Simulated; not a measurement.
CHF2LiO2 at 2 levels of theory: results, times and hardware

CHF2LiO2 has 7 atoms, and is taken here as neutral and with spin multiplicity 1. A run at the r²SCAN-D4/def2-SVP level (84 basis functions) finished in 4.2 s, on 1 thread of an AMD EPYC (Zen 3). Every run below took under ten seconds.

Neighbour distances include: C–O 1.14 to 1.15 Å, Li–F 1.65 to 1.79 Å, Li–O 1.95 Å, F–H 1.02 Å. Single points, computed with an electronic-structure code. Each run used 1 thread of an AMD EPYC (Zen 3).

Method     Basis                    Energy (hartree)  Wall time  Notes
r²SCAN-D4  def2-SVP (84 functions)  −396.01335        4.2 s      no search from other starts
HF         STO-3G (31 functions)    −389.09275        0.60 s

No ratio is drawn from the two times, since the runs differ in settings.

The r²SCAN-D4/def2-SVP run was launched with:
    dft run input.yaml --threads 1 --pin off --max-ram 2610MiB --events-out events.jsonl --progress --plain --runs-dir runs

Each time is the wall time of a single run on a host shared with other jobs, which makes it rough. The times of the program are those of a development build of December 2026. Unless noted, its times include a search for a lower state from other starts. Results belong to these settings; their convergence is not shown here.
